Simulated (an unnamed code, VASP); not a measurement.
# How long does r²SCAN take for Zn2In?

The system is a crystal of composition Zn2In. A run at the r²SCAN level (3 atoms, 9×9×9 k mesh) needed 3.3 min in VASP, with 1 MPI rank on an Intel Xeon.

Starting cell: 3 atoms, space group Fm-3m, edges of 4.170 Å, angles of 60°, 17.09 Å³ per atom. Relaxation of cell and atoms, run with the unnamed code. Settings: plane waves to 420 eV with PAW; a 6×6×6 k mesh; no spin polarisation; PBE. Result: relaxed volume 22.03 Å³/atom, no gap.

Another cell: 3 atoms, space group Fm-3m, edges of 4.758 Å, angles of 60°, 25.39 Å³ per atom. Single point, run with VASP 6.6.1. Settings: plane waves to 550 eV with PAW (In_d, Zn); a 9×9×9 k mesh; no spin polarisation. r²SCAN took 3.3 min with 1 MPI rank on an Intel Xeon. Result: no gap, pressure −6.2 GPa.

The time of r²SCAN includes a first step with PBE, which took 36 s.

Each step of the r²SCAN run was launched with `mpirun -np 1 vasp_std > vasp.out`.

Each time is the wall time of a single run on a host shared with other jobs, which makes it rough. The unnamed code was a development build of December 2026. The results hold for the settings shown, and need not be converged.
